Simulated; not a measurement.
# What PBE and CCSD(T) cost for CHAlN

CHAlN has 4 atoms, and is taken here as neutral and with spin multiplicity 4, which need not be its ground state. A run at the CCSD(T)/def2-QZVPP level (214 basis functions) took 2.0 min, on 4 threads of an Arm Neoverse V1. Every run below took under five minutes.

Neighbour distances: Al–N 1.83 Å, C–N 1.21 Å, C–H 1.10 Å. Single points, computed with an electronic-structure code.

| Method | Basis | Energy (hartree) | Correlation energy (hartree) | Dipole (D) | Wall time | Hardware | Notes |
| --- | --- | --- | --- | --- | --- | --- | --- |
| PBE | cc-pVDZ (51 functions) | −335.49486 | – | – | 2.8 s | 1 thread, AMD EPYC | unrestricted |
| revPBE | cc-pVDZ (51 functions) | −335.67138 | – | – | 2.4 s | 1 thread, AMD EPYC | unrestricted |
| r²SCAN | cc-pVDZ (51 functions) | −335.66851 | – | 0.72 | 7.0 s | 1 thread, AMD EPYC | unrestricted; also forces |
| HF | cc-pVDZ (51 functions) | −334.70478 | – | – | 4.1 s | 1 thread, AMD EPYC | unrestricted |
| B3LYP | cc-pVDZ (51 functions) | −335.75298 | – | – | 3.4 s | 1 thread, AMD EPYC | unrestricted |
| HSE06 | cc-pVDZ (51 functions) | −335.50274 | – | – | 4.5 s | 1 thread, AMD EPYC | unrestricted |
| PBE0 | cc-pVDZ (51 functions) | −335.51293 | – | 0.75 | 3.9 s | 1 thread, AMD EPYC | unrestricted; also forces |
| B2PLYP | cc-pVDZ (51 functions) | −335.52132 | – | – | 4.7 s | 1 thread, AMD EPYC | 7 frozen orbitals; unrestricted |
| RPA@PBE | cc-pVDZ (51 functions) | −335.18085 | −0.51690 | – | 4.8 s | 1 thread, AMD EPYC | 7 frozen orbitals; unrestricted |
| MRCISD+Q(9,7) | 6-31G (33 functions) | −334.85921 | – | – | 4.8 s | 1 thread, AMD EPYC | frozen core; restricted open-shell; density fitting |
| CCSD(T) | cc-pVDZ (51 functions) | −335.03797 | −0.33318 | – | 57 s | 1 thread, AMD EPYC | 7 frozen orbitals; unrestricted; also forces |
| CCSD(T) | def2-TZVPP (118 functions) | −335.14183 | −0.39927 | – | 30 s | 1 × NVIDIA H100 + 2 threads, AMD EPYC 7R13 (Zen 3) | 7 frozen orbitals; unrestricted |
| CCSD(T) | def2-QZVPP (214 functions) | −335.17564 | −0.42192 | – | 2.0 min | 4 threads, Arm Neoverse V1 | 7 frozen orbitals; unrestricted |
| BCCD(T) | cc-pVDZ (51 functions) | −335.03838 | −0.33360 | – | 24 s | 1 thread, AMD EPYC | 7 frozen orbitals; unrestricted |
| CCSDT(Q) | cc-pVDZ (51 functions) | −335.04137 | −0.33658 | – | 4.4 min | 1 thread, AMD EPYC | 7 frozen orbitals; unrestricted |

No ratio to PBE/cc-pVDZ is drawn for the higher levels, because of different hardware or settings or searches for a lower state. CCSDT(Q)/cc-pVDZ lies 3.40 millihartree below CCSD(T)/cc-pVDZ. The T1 diagnostic reaches 0.060, so coupled cluster is less dependable here than usual.

The CCSD(T)/def2-QZVPP run was launched with `dft run in.yaml --threads 4 --pin off --events-out ev --progress --plain --max-ram 9574MiB`.

Times are wall-clock times, each measured once on a shared host, where other jobs can slow it. Other jobs may have used the GPU too. The times of the program are those of a development build of December 2026. Unless noted, its times include a search for a lower state from other starts. The results hold for the settings shown, and need not be converged.
